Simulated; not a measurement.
# How long does CCSD(T) take for C3H2F?

C3H2F has 6 atoms, and is taken here with a charge of +1 and with spin multiplicity 1. A run at the CCSD(T)/def2-TZVPP level (152 basis functions) needed 25 s, on 2 threads of an Arm Neoverse V1.

Neighbour distances: C–C 1.23 to 1.33 Å, F–H 0.93 Å, C–H 1.10 Å. No bond of normal length joins C3H and HF, which come within 1.70 Å. Single points, computed with an electronic-structure code. Settings: def2-TZVPP (152 functions). Hardware for each run: 2 threads of an Arm Neoverse V1.

| Method | Energy (hartree) | Correlation energy (hartree) | HOMO–LUMO gap (eV) | Wall time | Notes |
| --- | --- | --- | --- | --- | --- |
| PBE-D4 | −214.64606 | – | – | 1.1 s |  |
| r²SCAN-D4 | −214.77014 | – | – | 2.4 s |  |
| B3LYP-D4 | −214.89914 | – | – | 1.4 s |  |
| PBE0-D4 | −214.64170 | – | 5.08 | 1.4 s |  |
| ωB97M-V | −214.82141 | – | – | 4.6 s |  |
| CCSD(T) | −214.49385 | −0.72175 | – | 25 s | 4 frozen orbitals |

At the same numerical settings on the same kind of machine, r²SCAN-D4 took about 2.1 times as long as PBE-D4, ωB97M-V about 4.0 times and CCSD(T) about 21 times.

The CCSD(T) run was launched with `dft run in.yaml --threads 2 --pin off --events-out ev --progress --plain --max-ram 4352MiB`.

Times are wall-clock times, each measured once on a host shared with other jobs, which makes it rough. The program was a development build of December 2026, and later builds may differ in speed. Unless noted, its times include a search for a lower state from other starts. Results belong to these settings; their convergence is not shown here.
